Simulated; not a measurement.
# What r²SCAN and ωB97M-V cost for CH6Al2O

CH6Al2O has 10 atoms, and is taken here as neutral and with spin multiplicity 3, which need not be its ground state. A run at the ωB97M-V/aug-cc-pVDZ level (154 basis functions) took 1.8 min, on 2 threads of an AMD EPYC 7B13 (Zen 3). Every run below took under five minutes.

Neighbour distances include: Al–O 1.75 to 1.85 Å, Al–C 1.98 to 2.25 Å, C–O 1.52 Å, Al–H 1.57 to 1.58 Å. Single point with forces, run with an electronic-structure code. Settings: aug-cc-pVDZ (154 functions); restricted open-shell. ωB97M-V took 1.8 min on 2 threads of an AMD EPYC 7B13 (Zen 3). Result: energy −601.50575 hartree, dipole 3.39 D.

Another geometry was used too. Neighbour distances include: Al–O 1.72 to 1.82 Å, Al–C 2.01 to 2.35 Å, C–O 1.54 Å, Al–H 1.53 to 1.54 Å. Single point, computed with an electronic-structure code. Settings: def2-SVP (94 functions); unrestricted; no search from other starts. r²SCAN-D4 took 4.8 s on 2 threads of an Arm Neoverse V2. Result: energy −601.24609 hartree.

The ωB97M-V/aug-cc-pVDZ run was launched with `dft run in.yaml --threads 2 --pin off --events-out ev --progress --plain --max-ram 4352MiB`.

Each time is the wall time of a single run on a host shared with other jobs, which makes it rough. The times of the program are those of a development build of December 2026. Unless noted, its times include a search for a lower state from other starts. Results belong to these settings; their convergence is not shown here.
